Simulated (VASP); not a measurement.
# Timings for Ac2TeO2: PBEsol and r²SCAN

The system is a crystal of composition Ac2TeO2. A run at the r²SCAN level (5 atoms, 6×6×4 k mesh) needed 12 min in VASP, with 1 MPI rank on an Intel Xeon Platinum 8488C (Sapphire Rapids).

Starting cell: 5 atoms, space group P-3m1, edges of 4.246, 4.246 and 7.754 Å, angles of 90°, 90° and 120°, 24.22 Å³ per atom. Relaxation of the atoms, computed with VASP 6.6.1. Settings: plane waves to 520 eV with PAW (Ac, O, Te); a 6×6×4 k mesh; no spin polarisation. PBEsol took 3.1 min with 1 MPI rank on an Intel Xeon. Result: gap 1.07 eV.

Another cell: 5 atoms, space group P-3m1, edges of 4.305, 4.305 and 7.837 Å, angles of 90°, 90° and 120°, 25.15 Å³ per atom. Single point with forces and stress, run with VASP 6.6.1. Settings: plane waves to 800 eV with PAW (Ac, O, Te); a 6×6×4 k mesh; no spin polarisation. r²SCAN took 12 min with 1 MPI rank on an Intel Xeon Platinum 8488C (Sapphire Rapids). Result: gap 1.50 eV, pressure −0.2 GPa.

The time of r²SCAN includes a first step with PBE, which took 3.8 min. A busy host probably lengthened the run of r²SCAN.

Each step of the r²SCAN run was launched with `mpirun -np 1 vasp_std > vasp.out`.

Times are wall-clock times, each measured once on a host shared with other jobs, which makes it rough. Gaps are read on the k mesh, which can miss the band edges. Results belong to these settings; their convergence is not shown here.
